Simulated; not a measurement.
# Timings for Ca2S2: PBE, CCSD(T) and more

Ca2S2 has 4 atoms, and is taken here with a charge of +1 and with spin multiplicity 2. A run at the CCSD(T)/def2-TZVPP level (156 basis functions) took 41 s, on 4 threads of an Arm Neoverse V1, building on an earlier run. Every run below took under a minute.

Neighbour distances: Ca–Ca 3.30 Å, Ca–S 2.53 Å. Single points, computed with an electronic-structure code. Settings: unrestricted; no search from other starts; started from an earlier run. Hardware for each run: 4 threads of an Arm Neoverse V1.
- PBE-D4 (def2-TZVP, 146 functions): 3.2 s; energy −2150.73971 hartree
- r²SCAN-D4 (def2-TZVP, 146 functions): 16 s; energy −2151.39616 hartree
- PBE0-D4 (def2-TZVP, 146 functions): 6.0 s; energy −2150.88417 hartree
- CCSD(T) (def2-TZVPP, 156 functions; 20 frozen orbitals): 41 s; energy −2149.35775 hartree, correlation energy −0.79716 hartree

No ratio to PBE-D4/def2-TZVP is drawn for r²SCAN-D4/def2-TZVP, PBE0-D4/def2-TZVP or CCSD(T)/def2-TZVPP, because of different settings or a start from an earlier run.

The CCSD(T)/def2-TZVPP run was launched with `dft run in.yaml --threads 4 --pin off --events-out ev --progress --plain --max-ram 3916MiB`.

Each time is the wall time of a single run on a host shared with other jobs, which makes it rough. The times of the program are those of a development build of December 2026. Results belong to these settings; their convergence is not shown here.
